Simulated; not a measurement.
# What PBE and HSE06 cost for PbBrCl

The system is a crystal of composition PbBrCl. A run at the HSE06 level (6 atoms, 4×4×2 k mesh) finished in 57 s, on 4 threads of an Arm Neoverse V2. Every run below took under a minute.

Cell: 6 atoms, space group P4/nmm, edges of 4.578, 4.578 and 7.855 Å, angles of 90°, 27.44 Å³ per atom. Single points with forces, stress and fields on a grid, run with an electronic-structure code. Settings: no spin polarisation.

| Method | Basis | k mesh | Gap (eV) | Pressure (GPa) | Largest force (eV/Å) | Wall time | Hardware | Notes |
| --- | --- | --- | --- | --- | --- | --- | --- | --- |
| PBE | PAW, 420 eV | 6×6×4 | 3.26 | 2.0 | 0.087 | 4.9 s | 4 threads, Arm Neoverse V2 | also bands on a path |
| r²SCAN | PAW, 500 eV | 4×4×2 | 3.74 | 1.0 | 0.013 | 9.8 s | 4 threads, Intel Xeon at 2.5 GHz (Skylake/Cascade Lake) |  |
| HSE06 | PAW, 420 eV | 4×4×2 | 4.22 | 1.1 | 0.026 | 57 s | 4 threads, Arm Neoverse V2 | also bands on a path |
| PBE0 | PAW, 420 eV | 4×4×2 | 4.91 | 1.1 | 0.023 | 57 s | 4 threads, Arm Neoverse V2 | also bands on a path |

No ratio to PBE is drawn for r²SCAN, HSE06 or PBE0, since the runs differ in hardware or settings.

Starting cell: 6 atoms, space group P4/nmm, edges of 4.593, 4.593 and 7.856 Å, angles of 90°, 27.63 Å³ per atom. Relaxations of cell and atoms, computed with an electronic-structure code. Settings: a 6×6×4 k mesh; no spin polarisation. Hardware for each run: 4 threads of an Arm Neoverse V2.

| Method | Basis | Relaxed volume (Å³/atom) | Gap (eV) | Wall time |
| --- | --- | --- | --- | --- |
| PBE-D4 | PAW, 420 eV | 27.66 | 3.24 | 6.6 s |
| r²SCAN+rVV10 | PAW, 500 eV | 27.44 | 3.68 | 33 s |

No cost ratio is given, since the runs differ in settings.

The HSE06 run was launched with `dft run input.yaml --threads 4 --pin off --max-ram 5529MiB --backend cpu --events-out ev --progress --plain --runs-dir out`.

Each time is the wall time of a single run on a shared host, where other jobs can slow it. The times of the program are those of a development build of December 2026. Gaps are read on the k mesh, which can miss the band edges. The results hold for the settings shown, and need not be converged.
